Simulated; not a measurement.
Timings for SiNH3OCl2F: HF and r²SCAN

SiNH3OCl2F (SMILES FCl.O[NH+]=[SiH]Cl) has 9 atoms, and is taken here with a charge of +1 and with spin multiplicity 1. A run at the r²SCAN-D4/def2-SVP level (111 basis functions) needed 1.2 s, on 2 threads of an Intel Xeon 6975P-C (Granite Rapids). Every run below took under ten seconds.

Neighbour distances include: Si–Cl 1.94 Å, Cl–F 1.71 Å, Si–N 1.68 Å, N–O 1.40 Å. No bond of normal length joins ClF and SiNH3OCl, which come within 2.40 Å. Single points, computed with an electronic-structure code. Each one ran with 2 threads of an Intel Xeon 6975P-C (Granite Rapids).

Method     Basis                     Energy (hartree)  HOMO–LUMO gap (eV)  Wall time  Notes
r²SCAN-D4  def2-SVP (111 functions)  −1440.37381       3.19                1.2 s      no search from other starts
HF         STO-3G (45 functions)     −1421.82672       –                   0.18 s

No cost ratio is given, since the runs differ in settings.

The r²SCAN-D4/def2-SVP run was launched with:
    dft run input.yaml --threads 2 --pin off --max-ram 4350MiB --events-out events.jsonl --progress --plain --runs-dir runs

Each time is the wall time of a single run on a host shared with other jobs, which makes it rough. The program was a development build of December 2026, and later builds may differ in speed. Unless noted, its times include a search for a lower state from other starts. Results belong to these settings; their convergence is not shown here.
